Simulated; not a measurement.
# WH3OClF4: results and run times by method

WH3OClF4 has 10 atoms, and is taken here as neutral and with spin multiplicity 1. A geometry optimisation at the BHLYP/def2-SVP level (135 basis functions) took 38 s, on 4 threads of an Arm Neoverse V2.

Neighbour distances at the start: W–Cl 2.37 Å, W–F 1.84 to 1.85 Å, W–H 1.66 Å, O–H 0.96 to 0.98 Å. No bond of normal length joins WHClF4 and H2O, which come within 2.58 Å. Geometry optimisation, run with an electronic-structure code. Settings: def2-SVP (135 functions); core potential. BHLYP took 38 s on 4 threads of an Arm Neoverse V2. Result: energy −1003.03134 hartree, dipole 4.73 D.

Neighbour distances at the start: W–Cl 2.39 Å, W–F 1.86 to 1.89 Å, W–H 1.71 Å, O–H 0.98 to 0.99 Å. No bond of normal length joins WHClF4 and H2O, which come within 2.57 Å. Geometry optimisation, computed with an electronic-structure code. Settings: def2-SVP (135 functions); core potential. BLYP-D4 took 64 s on 4 threads of an Arm Neoverse V1. Result: energy −1003.36563 hartree, dipole 3.63 D.

The BHLYP run was launched with `dft run input.yaml --threads 4 --pin off --max-ram 5120MiB --backend cpu --events-out ev --progress --plain --runs-dir out`.

Each time is the wall time of a single run on a shared host, where other jobs can slow it. The times of the program are those of a development build of December 2026. Unless noted, its times include a search for a lower state from other starts. The results hold for the settings shown, and need not be converged.
